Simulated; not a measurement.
C6H19N3OSi at 11 levels of theory: results, times and hardware

C6H19N3OSi (SMILES CN(C)[Si](O)(N(C)C)N(C)C) has 30 atoms, and is taken here as neutral and with spin multiplicity 1. A run at the CCSD(T)/def2-TZVPP level (618 basis functions) took 80 s, on one NVIDIA H100 GPU and 11 threads of an AMD EPYC 7R13 (Zen 3). Every run below took under five minutes.

Neighbour distances include: Si–O 1.65 Å, Si–N 1.71 to 1.72 Å, C–N 1.44 Å, O–H 0.96 Å. Single points, computed with an electronic-structure code. Hardware for each run: one NVIDIA H100 GPU and 11 threads of an AMD EPYC 7R13 (Zen 3).

Method      Basis                        Energy (hartree)  Correlation energy (hartree)  HOMO–LUMO gap (eV)  Dipole (D)  Wall time  Notes
LDA         def2-TZVPP (618 functions)   −764.06982        –                             4.48                –           2.0 s
BLYP-D4     def2-TZVPP (618 functions)   −769.20014        –                             4.49                –           2.0 s
B97M-V      def2-TZVPP (618 functions)   −769.24973        –                             5.09                –           3.0 s
r²SCAN-D4   def2-TZVPP (618 functions)   −769.06862        –                             5.43                1.18        2.7 s      also forces
HSE06-D4    def2-TZVPP (618 functions)   −768.66593        –                             5.94                –           2.5 s
PBE0-D4     def2-TZVPP (618 functions)   −768.70142        –                             6.71                –           2.3 s
r²SCANh-D4  def2-TZVPP (618 functions)   −769.04755        –                             6.17                –           2.5 s
PBE-QIDH    def2-TZVPP (618 functions)   −768.53649        –                             –                   –           3.5 s      15 frozen orbitals
MP2         def2-QZVPP (1210 functions)  −767.95024        −2.19325                      –                   –           6.5 s      15 frozen orbitals
RPA@PBE     def2-TZVPP (618 functions)   −768.96168        −3.35713                      –                   –           3.6 s      15 frozen orbitals
CCSD(T)     def2-TZVPP (618 functions)   −767.95511        −2.23064                      –                   –           80 s       15 frozen orbitals

No ratio to LDA/def2-TZVPP is drawn for the higher levels, because of different settings or a GPU on a shared host.

The CCSD(T)/def2-TZVPP run was launched with:
    dft run in.yaml --threads 11 --pin off --events-out ev --progress --plain --max-ram 120832MiB --backend cuda --devices 0, --max-vram 75GiB

Times are wall-clock times, each measured once on a shared host, where other jobs can slow it. The program was a development build of December 2026, and later builds may differ in speed. Unless noted, its times include a search for a lower state from other starts. Results belong to these settings; their convergence is not shown here.
